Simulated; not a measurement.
# The cost of calculations on C2H3AgN

C2H3AgN (SMILES CC#N.[Ag+]) has 7 atoms, and is taken here with a charge of +1 and with spin multiplicity 1. A run at the CCSD(T)/def2-TZVPPD level (218 basis functions) took 2.2 min, on 4 threads of an Arm Neoverse V2.

Neighbour distances: C–N 1.15 Å, C–C 1.44 Å, C–H 1.09 Å. No bond of normal length joins Ag and C2H3N, which come within 4.22 Å. Single points, run with an electronic-structure code. Settings: def2-TZVPPD (218 functions); core potential. Each run used 4 threads of an Arm Neoverse V2.

| Method | Energy (hartree) | Correlation energy (hartree) | HOMO–LUMO gap (eV) | Wall time | Notes |
| --- | --- | --- | --- | --- | --- |
| PBE-D4 | −279.34889 | – | – | 2.5 s |  |
| r²SCAN-D4 | −279.47307 | – | – | 2.9 s |  |
| B3LYP-D4 | −279.57312 | – | – | 2.1 s |  |
| PBE0-D4 | −279.34937 | – | 2.92 | 2.0 s |  |
| ωB97M-V | −279.40355 | – | – | 6.5 s |  |
| CCSD(T) | −279.03976 | −1.15749 | – | 2.2 min | 3 frozen orbitals |

With matching settings and hardware, r²SCAN-D4 took about 1.2 times as long as PBE-D4, ωB97M-V about 2.6 times and CCSD(T) about 53 times.

The CCSD(T) run was launched with `dft run in.yaml --threads 4 --pin off --events-out ev --progress --plain --max-ram 9574MiB`.

Times are wall-clock times, each measured once on a shared host, where other jobs can slow it. The times of the program are those of a development build of December 2026. Unless noted, its times include a search for a lower state from other starts. Results belong to these settings; their convergence is not shown here.
